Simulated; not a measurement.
# Timings for Co34In: LDA, r²SCAN and more

The system is a supercell of composition Co34In. A run at the r²SCAN level (35 atoms, 2×2×2 k mesh) took 4.8 min, on one NVIDIA H100 GPU and 2 threads of an AMD EPYC 7R13 (Zen 3). Every run below took under ten minutes.

Cell: 35 atoms, edges of 7.477, 7.477 and 8.065 Å, angles of 90°, 90° and 120°, 11.16 Å³ per atom. Single points with forces, computed with an electronic-structure code. Settings: a 2×2×2 k mesh; spin-polarised. Hardware for each run: one NVIDIA H100 GPU and 2 threads of an AMD EPYC 7R13 (Zen 3).

| Method | Basis | Gap (eV) | Largest force (eV/Å) | Net moment (μB) | Wall time |
| --- | --- | --- | --- | --- | --- |
| LDA | PAW (an earlier set), 420 eV | none | 0.234 | 52.46 | 42 s |
| PBEsol | PAW (an earlier set), 420 eV | none | 0.114 | 53.86 | 40 s |
| r²SCAN | PAW (an earlier set), 500 eV | none | 0.394 | 56.90 | 4.8 min |

No ratio to LDA is drawn for r²SCAN, since the runs differ in settings.

Each time is the wall time of a single run on a host shared with other jobs, which makes it rough. Other jobs may have used the GPU too. The times of the program are those of a development build of December 2026. With spin, its times can include a search for a lower state. The 2×2×2 mesh is coarse, and a denser one would cost more. Some runs may not have reached the lowest state. The results hold for the settings shown, and need not be converged.
